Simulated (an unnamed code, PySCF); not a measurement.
# What PBE cost for C2H9BGeS

C2H9BGeS (SMILES CS[BH][GeH2][CH3]) has 14 atoms, and is taken here as neutral and with spin multiplicity 1.

Neighbour distances include: Ge–C 1.97 Å, B–Ge 2.06 Å, C–S 1.82 Å, B–S 1.76 Å. NMR calculations, computed with PySCF 2.14.0 (with in-house routines). Settings: pcSseg-1 (161 functions); density fitting. Each one ran with 1 thread of an Arm Neoverse V1.

| Method | Mean C shielding (ppm) | Mean H shielding (ppm) | HOMO–LUMO gap (eV) | Wall time |
| --- | --- | --- | --- | --- |
| KT3 | 174.9 | 28.70 | 4.25 | 26 s |
| PBE | 173.0 | 28.47 | 4.11 | 26 s |
| B3LYP | 172.9 | 28.75 | 5.78 | 19 s |
| BHandHLYP | 179.0 | 28.88 | 8.21 | 18 s |
| PBE0 | 178.5 | 28.60 | 6.14 | 18 s |

At the same numerical settings on the same kind of machine, PBE0 took about 0.67 times as long as PBE. A ratio under one can come from fewer iterations or a quieter host.

Another geometry was used too. Neighbour distances include: Ge–C 1.97 Å, B–Ge 2.06 Å, C–S 1.83 Å, B–S 1.76 Å. Single points, computed with the unnamed code. Hardware for each run: 4 threads of an Arm Neoverse V1.

| Method | Basis | Energy (hartree) | Correlation energy (hartree) | Notes |
| --- | --- | --- | --- | --- |
| MP2 | def2-TZVPP (309 functions) | −2579.52302 | −0.90132 | 17 frozen orbitals |
| CCSD(T) | def2-SVP (137 functions) | −2578.93779 | −0.83346 | 17 frozen orbitals |

Another geometry was used too. Neighbour distances include: Ge–C 1.98 Å, B–Ge 2.02 Å, C–S 1.83 Å, B–S 1.74 Å. Single point, run with the unnamed code. Settings: def2-SVP (137 functions); no search from other starts. r²SCAN-D4 result: energy −2581.11941 hartree.

The CCSD(T)/def2-SVP run was launched with `dft run input.yaml --threads 4 --pin off --max-ram 7830MiB --events-out events.jsonl --progress --plain --runs-dir runs`.

Each time is the wall time of a single run on a shared host, where other jobs can slow it. Results belong to these settings; their convergence is not shown here.
